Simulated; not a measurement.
CH8GeO2Si: results and run times by method

CH8GeO2Si (SMILES C[SiH](O)[O][GeH3]) has 13 atoms, and is taken here as neutral and with spin multiplicity 1. A run at the CCSD(T)/def2-SVP level (132 basis functions) finished in 20 s, on 4 threads of an Arm Neoverse V1. Every run below took under a minute.

Neighbour distances include: Ge–O 1.78 Å, Si–O 1.66 to 1.67 Å, Si–C 1.86 Å, Ge–H 1.53 to 1.54 Å. Single points, run with an electronic-structure code. Each one ran with 4 threads of an Arm Neoverse V1.

Method   Basis                       Energy (hartree)  Correlation energy (hartree)  Wall time  Notes
MP2      def2-TZVPP (295 functions)  −2557.82628       −1.04005                      6.0 s      17 frozen orbitals
CCSD(T)  def2-SVP (132 functions)    −2557.08396       −0.91298                      20 s       17 frozen orbitals

No ratio is drawn from the two times, since the runs differ in settings.

Another geometry was used too. Neighbour distances include: Ge–O 1.75 Å, Si–O 1.62 to 1.64 Å, Si–C 1.89 Å, Ge–H 1.49 to 1.50 Å. Single point, computed with an electronic-structure code. Settings: def2-SVP (132 functions); no search from other starts. r²SCAN-D4 took 1.9 s on 4 threads of an Arm Neoverse V1. Result: energy −2559.33628 hartree.

The CCSD(T)/def2-SVP run was launched with:
    dft run input.yaml --threads 4 --pin off --max-ram 7830MiB --events-out events.jsonl --progress --plain --runs-dir runs

Each time is the wall time of a single run on a host shared with other jobs, which makes it rough. The program was a development build of December 2026, and later builds may differ in speed. Unless noted, its times include a search for a lower state from other starts. Results belong to these settings; their convergence is not shown here.
